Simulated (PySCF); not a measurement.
# The cost of calculations on C6H10

C6H10 (SMILES CC1=CC(C)C1) has 16 atoms, and is taken here as neutral and with spin multiplicity 1. An NMR calculation at the PBE0/pcSseg-1 level (152 basis functions) finished in 15 s in PySCF, on 1 thread of an Arm Neoverse V1.

Neighbour distances: C–C 1.33 to 1.56 Å, C–H 1.07 to 1.09 Å. NMR calculations with field gradients, computed with PySCF 2.14.0 (with in-house routines). Settings: density fitting.

| Method | Basis | Mean C shielding (ppm) | Mean H shielding (ppm) | HOMO–LUMO gap (eV) | Wall time | Hardware |
| --- | --- | --- | --- | --- | --- | --- |
| BLYP | 6-31G* (104 functions) | 126.0 | 30.29 | 5.51 | 15 s | 1 thread, Arm Neoverse N1 |
| PBE0 | pcSseg-1 (152 functions) | 117.6 | 29.51 | 7.55 | 15 s | 1 thread, Arm Neoverse V1 |

No cost ratio is given, since the runs differ in hardware and settings.

Times are wall-clock times, each measured once on a shared host, where other jobs can slow it. Results belong to these settings; their convergence is not shown here.
